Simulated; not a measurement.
# Cu2Te2: results and run times by method

Cu2Te2 has 4 atoms, and is taken here as neutral and with spin multiplicity 1. A run at the CCSD(T)/def2-TZVP level (190 basis functions) took 2.6 min, on 4 threads of an Intel Xeon Platinum 8581C (Emerald Rapids), building on an earlier run. Every run below took under five minutes.

Neighbour distances: Cu–Te 2.45 Å, Cu–Cu 2.56 Å. Single points, run with an electronic-structure code. Settings: def2-TZVP (190 functions); no search from other starts; core potential; started from an earlier run. Each one ran with 4 threads of an Intel Xeon Platinum 8581C (Emerald Rapids).

| Method | Energy (hartree) | Correlation energy (hartree) | HOMO–LUMO gap (eV) | Dipole (D) | Wall time | Notes |
| --- | --- | --- | --- | --- | --- | --- |
| PBE-D4 | −3816.74334 | – | 0.52 | 1.44 | 2.2 s | also forces |
| r²SCAN-D4 | −3817.41324 | – | 0.65 | – | 3.5 s |  |
| B3LYP-D4 | −3817.49518 | – | 1.67 | – | 3.8 s |  |
| BHLYP-D4 | −3816.96532 | – | 3.45 | – | 5.5 s |  |
| PBE0-D4 | −3816.74978 | – | 2.00 | – | 4.0 s |  |
| RPA@PBE | −3814.05145 | −2.25427 | – | – | 4.8 s | 26 frozen orbitals |
| CCSD(T) | −3813.63798 | −1.70412 | – | – | 2.6 min | 26 frozen orbitals |

No ratio to PBE-D4 is drawn for the higher levels, since the runs differ in settings.

The CCSD(T) run was launched with `dft run in.yaml --threads 4 --pin off --events-out ev --progress --plain --max-ram 4787MiB`.

Each time is the wall time of a single run on a host shared with other jobs, which makes it rough. The times of the program are those of a development build of December 2026. The results hold for the settings shown, and need not be converged.
